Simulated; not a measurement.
# The cost of calculations on CoSi6

CoSi6 has 7 atoms, and is taken here as neutral and with spin multiplicity 2. A run at the CCSD(T)/def2-SVP level (139 basis functions) took 1.8 min, on 4 threads of an Arm Neoverse V1, building on an earlier run. Every run below took under five minutes.

Neighbour distances: Co–Si 2.25 to 2.36 Å, Si–Si 2.29 to 2.49 Å. Single points, run with an electronic-structure code. Settings: unrestricted; no search from other starts; started from an earlier run. Each one ran with 4 threads of an Arm Neoverse V1.
- PBE-D4 (def2-TZVP, 267 functions; also forces): 20 s; energy −3118.68473 hartree, dipole 2.48 D
- revPBE-D4 (def2-TZVP, 267 functions): 20 s; energy −3119.35570 hartree
- r²SCAN-D4 (def2-TZVP, 267 functions): 83 s; energy −3119.57969 hartree
- PBE0-D4 (def2-TZVP, 267 functions): 2.5 min; energy −3118.78920 hartree
- CCSD(T) (def2-SVP, 139 functions; 35 frozen orbitals): 1.8 min; energy −3115.03262 hartree, correlation energy −1.00716 hartree

No ratio to PBE-D4/def2-TZVP is drawn for r²SCAN-D4/def2-TZVP, PBE0-D4/def2-TZVP or CCSD(T)/def2-SVP, since the runs differ in settings. ⟨S²⟩ of the unrestricted determinant reaches 1.98, against 0.75 for a pure spin state. The T1 diagnostic reaches 0.045, so coupled cluster is less dependable here than usual.

The CCSD(T)/def2-SVP run was launched with `dft run in.yaml --threads 4 --pin off --events-out ev --progress --plain --max-ram 4787MiB`.

Times are wall-clock times, each measured once on a host shared with other jobs, which makes it rough. The times of the program are those of a development build of December 2026. Results belong to these settings; their convergence is not shown here.
